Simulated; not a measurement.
# What PBE and CCSD(T) cost for MgSiH5OCl

MgSiH5OCl has 9 atoms, and is taken here as neutral and with spin multiplicity 1. A run at the CCSD(T)/def2-TZVPP level (217 basis functions) needed 84 s, on 4 threads of an Arm Neoverse V1. Every run below took under five minutes.

Neighbour distances include: Mg–Cl 2.18 Å, Si–O 1.61 Å, Mg–O 1.79 Å, Si–H 1.49 Å. No bond of normal length joins MgSiH3OCl and H2, which come within 2.24 Å. The geometry need not be a minimum. Single points, computed with an electronic-structure code. Each run used 4 threads of an Arm Neoverse V1.

| Method | Basis | Energy (hartree) | Correlation energy (hartree) | HOMO–LUMO gap (eV) | Wall time | Notes |
| --- | --- | --- | --- | --- | --- | --- |
| LDA | def2-TZVPP (217 functions) | −1024.00459 | – | – | 0.90 s |  |
| PBE-D4 | def2-TZVPP (217 functions) | −1027.64225 | – | – | 1.6 s |  |
| B97M-V | def2-TZVPP (217 functions) | −1027.93807 | – | – | 8.0 s |  |
| r²SCAN-D4 | def2-TZVPP (217 functions) | −1028.07973 | – | – | 3.3 s |  |
| HF | STO-3G (37 functions) | −1014.15612 | – | – | 0.10 s |  |
| B3LYP-D4 | def2-TZVPP (217 functions) | −1028.27575 | – | – | 1.9 s |  |
| PBE0-D4 | def2-TZVPP (217 functions) | −1027.73322 | – | 7.05 | 2.3 s |  |
| ωB97M-V | def2-TZVPP (217 functions) | −1028.10661 | – | – | 7.0 s |  |
| PBE-QIDH | def2-TZVPP (217 functions) | −1027.52478 | – | – | 3.7 s | 12 frozen orbitals |
| MP2 | def2-QZVPP (410 functions) | −1026.93442 | −0.87217 | – | 12 s | 12 frozen orbitals |
| RPA@PBE | def2-TZVPP (217 functions) | −1027.26511 | −1.28921 | – | 3.6 s | 12 frozen orbitals |
| CCSD(T) | def2-TZVPP (217 functions) | −1026.87743 | −0.85208 | – | 84 s | 12 frozen orbitals |

On like hardware and at like settings, PBE-QIDH/def2-TZVPP took about 2.4 times as long as PBE-D4/def2-TZVPP, RPA@PBE/def2-TZVPP about 2.3 times and CCSD(T)/def2-TZVPP about 54 times. No ratio to PBE-D4/def2-TZVPP is drawn for MP2/def2-QZVPP, since the runs differ in settings.

The CCSD(T)/def2-TZVPP run was launched with `dft run in.yaml --threads 4 --pin off --events-out ev --progress --plain --max-ram 9574MiB`.

Times are wall-clock times, each measured once on a shared host, where other jobs can slow it. The program was a development build of December 2026, and later builds may differ in speed. Unless noted, its times include a search for a lower state from other starts. Results belong to these settings; their convergence is not shown here.
